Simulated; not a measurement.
# CHSi at 3 levels of theory: results, times and hardware

CHSi (SMILES C#[Si-]) has 3 atoms, and is taken here with a charge of −1 and with spin multiplicity 1. A run at the CCSD(T)/def2-TZVPPD level (102 basis functions) needed 2.1 s, on 1 thread of an Intel Xeon Platinum 8375C (Ice Lake). Every run below took under ten seconds.

Neighbour distances: Si–C 1.64 Å, C–H 1.09 Å. Single points, run with an electronic-structure code. Hardware for each run: 1 thread of an Intel Xeon Platinum 8375C (Ice Lake).
- PBE0 (def2-TZVPD, 89 functions; also forces): 0.99 s; energy −327.97728 hartree, HOMO–LUMO gap 5.03 eV
- CCSD(T) (def2-TZVPPD, 102 functions; 6 frozen orbitals): 2.1 s; energy −327.62426 hartree, correlation energy −0.32038 hartree

No cost ratio is given, since the runs differ in settings.

Another geometry was used too. Neighbour distances: Si–C 1.67 Å, C–H 1.10 Å. Single point, run with an electronic-structure code. Settings: def2-SVPD (52 functions); no search from other starts. r²SCAN-D4 took 0.58 s on 1 thread of an Intel Xeon Platinum 8375C (Ice Lake). Result: energy −327.95055 hartree.

The CCSD(T)/def2-TZVPPD run was launched with `dft run input.yaml --threads 1 --pin off --max-ram 2610MiB --events-out events.jsonl --progress --plain --runs-dir runs`.

Each time is the wall time of a single run on a host shared with other jobs, which makes it rough. The times of the program are those of a development build of December 2026. Unless noted, its times include a search for a lower state from other starts. The results hold for the settings shown, and need not be converged.
